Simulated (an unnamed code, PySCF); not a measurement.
# What r²SCAN cost for C4H7BO3

C4H7BO3 (SMILES COC1=[O+][BH2-]OC=C1) has 15 atoms, and is taken here as neutral and with spin multiplicity 1.

Neighbour distances include: C–O 1.26 to 1.42 Å, B–O 1.52 to 1.56 Å, C–C 1.38 to 1.41 Å, C–H 1.07 to 1.09 Å. Single points, computed with the unnamed code. Each one ran with 4 threads of an AMD EPYC 9R45 (Zen 5).
- r²SCAN-D4 (def2-SVP, 147 functions; no search from other starts): 0.62 s; energy −406.67294 hartree
- HF (STO-3G, 47 functions): 0.12 s; energy −399.64930 hartree

No cost ratio is given, since the runs differ in settings.

Another geometry was used too. Neighbour distances include: C–O 1.26 to 1.42 Å, B–O 1.51 to 1.55 Å, C–C 1.38 to 1.41 Å, C–H 1.09 to 1.10 Å. NMR calculation, computed with PySCF 2.14.0 (with in-house routines). Settings: pcSseg-1 (171 functions); density fitting; continuum solvent, chloroform. PBE0 result: mean C shielding 56.4 ppm, mean H shielding 26.66 ppm, HOMO–LUMO gap 5.50 eV.

The r²SCAN-D4/def2-SVP run was launched with `dft run input.yaml --threads 4 --pin off --max-ram 7830MiB --events-out events.jsonl --progress --plain --runs-dir runs`.

Each time is the wall time of a single run on a shared host, where other jobs can slow it. The times of the unnamed code are those of a development build of December 2026. Unless noted, its times include a search for a lower state from other starts. The results hold for the settings shown, and need not be converged.
